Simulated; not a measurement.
# Timings for AlGeH3O: PBE, CCSD(T) and more

AlGeH3O has 6 atoms, and is taken here as neutral and with spin multiplicity 1. A run at the CCSD(T)/def2-TZVPP level (163 basis functions) needed 28 s, on 2 threads of an Arm Neoverse V2. Every run below took under a minute.

Neighbour distances include: Al–Ge 2.71 Å, Ge–O 2.04 Å, Al–O 1.82 Å, Ge–H 1.57 Å. Single points, run with an electronic-structure code. Settings: def2-TZVPP (163 functions). Each run used 2 threads of an Arm Neoverse V2.

| Method | Energy (hartree) | Correlation energy (hartree) | HOMO–LUMO gap (eV) | Wall time | Notes |
| --- | --- | --- | --- | --- | --- |
| PBE-D4 | −2395.98475 | – | – | 1.6 s |  |
| r²SCAN-D4 | −2396.43498 | – | – | 3.0 s |  |
| B3LYP-D4 | −2396.59414 | – | – | 2.2 s |  |
| PBE0-D4 | −2396.05566 | – | 4.39 | 1.9 s |  |
| ωB97M-V | −2396.35679 | – | – | 7.5 s |  |
| CCSD(T) | −2394.54579 | −0.60364 | – | 28 s | 15 frozen orbitals |

At the same numerical settings on the same kind of machine, r²SCAN-D4 took about 1.9 times as long as PBE-D4, ωB97M-V about 4.8 times and CCSD(T) about 18 times.

The CCSD(T) run was launched with `dft run in.yaml --threads 2 --pin off --events-out ev --progress --plain --max-ram 4352MiB`.

Times are wall-clock times, each measured once on a host shared with other jobs, which makes it rough. The program was a development build of December 2026, and later builds may differ in speed. Unless noted, its times include a search for a lower state from other starts. Results belong to these settings; their convergence is not shown here.
